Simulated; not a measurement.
# LiSi2: results and run times by method

The system is a crystal of composition LiSi2. A run at the r²SCAN level (6 atoms, 12×12×8 k mesh) finished in 18 s, on 4 threads of an AMD EPYC 9R45 (Zen 5).

Cell: 6 atoms, space group P6_3/mmc, edges of 4.281, 4.281 and 5.646 Å, angles of 90°, 90° and 120°, 14.93 Å³ per atom. Single points with forces and stress, run with an electronic-structure code. Settings: no spin polarisation. Each one ran with 4 threads of an AMD EPYC 9R45 (Zen 5).
- PBE (plane waves to 420 eV with PAW; 6×6×4 mesh): 0.45 s; no gap, pressure 0.3 GPa, largest force 0.037 eV/Å
- r²SCAN (plane waves to 500 eV with PAW; 12×12×8 mesh; also bands on a path, DOS, Bader charges, populations and fields on a grid): 18 s; no gap, pressure −0.8 GPa, largest force 0.118 eV/Å

No cost ratio is given, since the runs differ in settings.

The r²SCAN run was launched with `dft run input.yaml --threads 4 --pin off --max-ram 8192MiB --backend cpu --events-out ev --progress --plain --runs-dir out`.

Times are wall-clock times, each measured once on a host shared with other jobs, which makes it rough. The times of the program are those of a development build of December 2026. The results hold for the settings shown, and need not be converged.
